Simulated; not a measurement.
How long does r²SCAN take for C4H8OSe?

C4H8OSe (SMILES [SeH]C1CCOC1) has 14 atoms, and is taken here as neutral and with spin multiplicity 1. A run at the r²SCAN-D4/def2-SVP level (142 basis functions) needed 2.0 s, on 4 threads of an Arm Neoverse V1. Every run below took under ten seconds.

Neighbour distances include: C–Se 1.98 Å, C–O 1.40 to 1.42 Å, C–C 1.53 to 1.54 Å, Se–H 1.45 Å. Single points, run with an electronic-structure code. Each run used 4 threads of an Arm Neoverse V1.

Method     Basis                     Energy (hartree)  Wall time  Notes
r²SCAN-D4  def2-SVP (142 functions)  −2633.39263       2.0 s      no search from other starts
HF         STO-3G (51 functions)     −2601.69692       0.22 s

No cost ratio is given, since the runs differ in settings.

The r²SCAN-D4/def2-SVP run was launched with:
    dft run input.yaml --threads 4 --pin off --max-ram 7830MiB --events-out events.jsonl --progress --plain --runs-dir runs

Times are wall-clock times, each measured once on a shared host, where other jobs can slow it. The program was a development build of December 2026, and later builds may differ in speed. Unless noted, its times include a search for a lower state from other starts. The results hold for the settings shown, and need not be converged.
